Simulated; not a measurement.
# AlH3S3: results and run times by method

AlH3S3 has 7 atoms, and is taken here with a charge of −1 and with spin multiplicity 2. A run at the PBE0/def2-TZVPD level (208 basis functions) finished in 9.9 s, on 2 threads of an Arm Neoverse V2. Every run below took under a minute.

Neighbour distances: Al–S 2.18 to 2.19 Å, S–H 1.35 Å. Single point, computed with an electronic-structure code. Settings: def2-TZVPD (208 functions); unrestricted; no search from other starts. PBE0 took 9.9 s on 2 threads of an Arm Neoverse V2. Result: energy −1438.46652 hartree.

Another geometry was used too. Neighbour distances: Al–S 2.13 to 2.28 Å, S–H 1.26 to 1.34 Å. The geometry need not be a minimum. Single point, computed with an electronic-structure code. Settings: aug-cc-pVDZ (135 functions); restricted open-shell; no search from other starts. revPBE-D3(BJ)-ATM took 3.3 s on 4 threads of an Intel Xeon 6975P-C (Granite Rapids). Result: energy −1438.69524 hartree.

The PBE0/def2-TZVPD run was launched with `dft run input.yaml --threads 2 --pin off --max-ram 5220MiB --events-out events.jsonl --progress --plain --runs-dir runs`.

Each time is the wall time of a single run on a host shared with other jobs, which makes it rough. The times of the program are those of a development build of December 2026. The results hold for the settings shown, and need not be converged.
